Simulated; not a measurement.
Timings for CaZn2N2: PBE, HSE06 and more

The system is a crystal of composition CaZn2N2. A run at the HSE06 level (5 atoms, 6×6×4 k mesh) finished in 62 s, on 4 threads of an Intel Xeon Platinum 8375C (Ice Lake). Every run below took under five minutes.

Cell: 5 atoms, space group P-3m1, edges of 3.440, 3.440 and 5.978 Å, angles of 90°, 90° and 120°, 12.25 Å³ per atom. Single points with forces, stress and bands on a path, computed with an electronic-structure code. Settings: no spin polarisation. Each run used 4 threads of an Intel Xeon Platinum 8375C (Ice Lake).

Method  Basis        k mesh   Gap (eV)  Pressure (GPa)  Largest force (eV/Å)  Wall time  Notes
PBE     PAW, 420 eV  12×12×4  0.76      4.0             0.186                 3.3 s      also fields on a grid
r²SCAN  PAW, 500 eV  12×12×4  1.13      0.0             0.001                 5.4 s
HSE06   PAW, 420 eV  6×6×4    1.89      0.9             0.027                 62 s       also fields on a grid
PBE0    PAW, 420 eV  6×6×4    2.56      0.7             0.023                 58 s

No ratio to PBE is drawn for r²SCAN, HSE06 or PBE0, since the runs differ in settings.

Starting cell: 5 atoms, space group P-3m1, edges of 3.472, 3.472 and 6.044 Å, angles of 90°, 90° and 120°, 12.62 Å³ per atom. Relaxations of cell and atoms, run with an electronic-structure code. Settings: a 12×12×4 k mesh; no spin polarisation. Hardware for each run: 4 threads of an Intel Xeon Platinum 8375C (Ice Lake).

Method  Basis        Relaxed volume (Å³/atom)  Gap (eV)  Wall time  Notes
LDA     PAW, 420 eV  11.64                     1.00      14 s
r²SCAN  PAW, 500 eV  12.25                     1.13      23 s       also fields on a grid

No cost ratio is given, since the runs differ in settings.

The HSE06 run was launched with:
    dft run input.yaml --threads 4 --pin off --max-ram 7372MiB --backend cpu --events-out ev --progress --plain --runs-dir out

Each time is the wall time of a single run on a shared host, where other jobs can slow it. The program was a development build of December 2026, and later builds may differ in speed. Gaps are read on the k mesh, which can miss the band edges. The results hold for the settings shown, and need not be converged.
